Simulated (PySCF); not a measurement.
# Timings for C4H6F2O2: revPBE and PBE0

C4H6F2O2 (SMILES CCOC1OC1(F)F) has 14 atoms, and is taken here as neutral and with spin multiplicity 1. A run at the PBE0/def2-SVP level (142 basis functions) took 10 s in PySCF, on 1 thread of an Intel Xeon Platinum 8259CL (Cascade Lake).

Neighbour distances: C–F 1.33 to 1.34 Å, C–O 1.34 to 1.44 Å, C–C 1.46 to 1.52 Å, C–H 1.09 to 1.10 Å. Single points, run with PySCF 2.14.0 (with in-house routines). Settings: def2-SVP (142 functions); density fitting. Hardware for each run: 1 thread of an Intel Xeon Platinum 8259CL (Cascade Lake).

| Method | Energy (hartree) | HOMO–LUMO gap (eV) | Dipole (D) | Wall time | Notes |
| --- | --- | --- | --- | --- | --- |
| revPBE | −505.58647 | 7.81 | 3.29 | 9.5 s | continuum solvent, chloroform |
| PBE0 | −505.22061 | 10.42 | 3.67 | 10 s | continuum solvent, tetrahydrofuran |

No ratio is drawn from the two times, since the runs differ in settings.

Times are wall-clock times, each measured once on a shared host, where other jobs can slow it. The results hold for the settings shown, and need not be converged.
